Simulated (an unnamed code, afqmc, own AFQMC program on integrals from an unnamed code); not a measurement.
# What PBE and CCSDT(Q) cost for CH3Ag

CH3Ag has 5 atoms, and is taken here as neutral and with spin multiplicity 1. A run at the CCSDT(Q)/def2-TZVP level (89 basis functions) needed 27 s in the unnamed code, on one NVIDIA H100 GPU and 1 thread of an AMD EPYC 7R13 (Zen 3).

Neighbour distances: Ag–C 2.09 Å, C–H 1.09 Å. Single points, run with the unnamed code. Settings: def2-SVP (60 functions); core potential. Hardware for each run: 1 thread of an AMD EPYC.

| Method | Energy (hartree) | Correlation energy (hartree) | HOMO–LUMO gap (eV) | Dipole (D) | Wall time | Notes |
| --- | --- | --- | --- | --- | --- | --- |
| BLYP | −186.75153 | – | – | – | 3.9 s |  |
| PBE | −186.76358 | – | 2.75 | – | 3.5 s |  |
| r²SCAN | −186.83058 | – | – | 1.55 | 7.0 s | also forces |
| HF | −185.62613 | – | – | – | 3.4 s | unrestricted |
| B3LYP | −186.86663 | – | – | – | 4.0 s |  |
| PBE0 | −186.75073 | – | 4.41 | 1.89 | 6.5 s | also forces |
| r²SCAN0 | −186.78541 | – | – | – | 7.0 s |  |
| B2PLYP | −186.53990 | – | – | – | 6.5 s | 5 frozen orbitals |
| MP2 | −186.03801 | −0.41188 | – | – | 8.0 s | 5 frozen orbitals |
| RPA@PBE | −186.20657 | −0.60833 | – | – | 7.6 s | 5 frozen orbitals |
| SC-NEVPT2(8,8) | −186.03438 | – | – | – | 17 s | frozen core |
| CCSD(T) | −186.05710 | −0.43097 | – | – | 14 s | 5 frozen orbitals; also forces |
| CCSDT(Q) | −186.05749 | −0.43136 | – | – | 3.3 min | 5 frozen orbitals |

No ratio to PBE is drawn for the higher levels, because of different settings or possibly different loads on the hosts. CCSDT(Q) lies 0.39 millihartree below CCSD(T). A busy host probably lengthened several of these runs.

Another geometry was used too. Neighbour distances: Ag–C 2.09 Å, C–H 1.10 Å. Single point, run with afqmc (an in-house AFQMC program). Settings: def2-TZVP (89 functions); 18 correlated electrons; integrals made beforehand; AFQMC/HF (phaseless, with the HF trial state; statistical error 1.20 millihartree). Result: energy −186.22087 hartree.

The geometry is the same as just above. Single points, run with the unnamed code. Settings: core potential.

| Method | Basis | Energy (hartree) | Correlation energy (hartree) | Wall time | Hardware | Notes |
| --- | --- | --- | --- | --- | --- | --- |
| PBE | def2-TZVP (89 functions) | −186.84825 | – | 1.9 s | 1 thread, AMD EPYC 7R13 (Zen 3) | unrestricted |
| CCSD(T) | def2-TZVPP (129 functions) | −186.31601 | −0.61101 | 3.7 s | 1 × NVIDIA H100 + 1 thread, AMD EPYC 7R13 (Zen 3) | 5 frozen orbitals |
| CCSDT(Q) | def2-TZVP (89 functions) | −186.21738 | −0.51451 | 27 s | 1 × NVIDIA H100 + 1 thread, AMD EPYC 7R13 (Zen 3) | 5 frozen orbitals |

No ratio to PBE/def2-TZVP is drawn for CCSD(T)/def2-TZVPP or CCSDT(Q)/def2-TZVP, since the runs differ in hardware and settings.

Neighbour distances at the start: Ag–C 2.29 Å, C–H 1.09 to 1.15 Å. Geometry optimisations, run with the unnamed code. Settings: def2-SVP (60 functions); core potential.

| Method | Energy (hartree) | Dipole (D) | Wall time | Hardware | Notes |
| --- | --- | --- | --- | --- | --- |
| B3LYP-D4 | −186.87081 | 1.57 | 6.0 s | 1 thread, Arm Neoverse V2 | no search from other starts |
| PBE0 | −186.75092 | 1.92 | 13 s | 1 × NVIDIA H100 + 1 thread, AMD EPYC 7R13 (Zen 3) |  |

No cost ratio is given, since the runs differ in hardware and settings.

The CCSDT(Q)/def2-TZVP run was launched with `dft run in.yaml --threads 1 --pin off --events-out ev --progress --plain --max-ram 16896MiB --backend cuda --devices 0, --max-vram 18GiB`.

Times are wall-clock times, each measured once on a shared host, where other jobs can slow it. Other jobs may have used the GPU too. The unnamed code was a development build of December 2026, and later builds may differ in speed. Unless noted, its times include a search for a lower state from other starts. Results belong to these settings; their convergence is not shown here.
